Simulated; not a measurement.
# Ta2Se3: results and run times by method

Ta2Se3 has 5 atoms, and is taken here as neutral and with spin multiplicity 1. A run at the MP2/def2-TZVP level (224 basis functions) finished in 51 s, on 4 threads of an Arm Neoverse V1, building on an earlier run. Every run below took under five minutes.

Neighbour distances: Ta–Ta 2.38 Å, Ta–Se 2.48 to 2.78 Å, Se–Se 2.50 Å. Single points, run with an electronic-structure code. Settings: def2-TZVP (224 functions); no search from other starts; core potential; started from an earlier run. Each one ran with 4 threads of an Arm Neoverse V1.

| Method | Energy (hartree) | Correlation energy (hartree) | HOMO–LUMO gap (eV) | Dipole (D) | Wall time | Notes |
| --- | --- | --- | --- | --- | --- | --- |
| PBE-D4 | −7317.78998 | – | 0.31 | 1.49 | 7.5 s | also forces |
| r²SCAN-D4 | −7318.79694 | – | 0.45 | – | 14 s |  |
| HF | −7312.30289 | – | 6.12 | – | 27 s |  |
| BHLYP-D4 | −7318.45910 | – | 2.95 | – | 43 s |  |
| PBE0-D4 | −7317.89717 | – | 1.63 | – | 17 s |  |
| ωB97X-V | −7317.98038 | – | 5.18 | – | 1.7 min |  |
| MP2 | −7313.85732 | −1.55437 | – | – | 51 s | 27 frozen orbitals |

No ratio to PBE-D4 is drawn for the higher levels, since the runs differ in settings.

The MP2 run was launched with `dft run in.yaml --threads 4 --pin off --events-out ev --progress --plain --max-ram 4787MiB`.

Times are wall-clock times, each measured once on a host shared with other jobs, which makes it rough. The program was a development build of December 2026, and later builds may differ in speed. The results hold for the settings shown, and need not be converged.
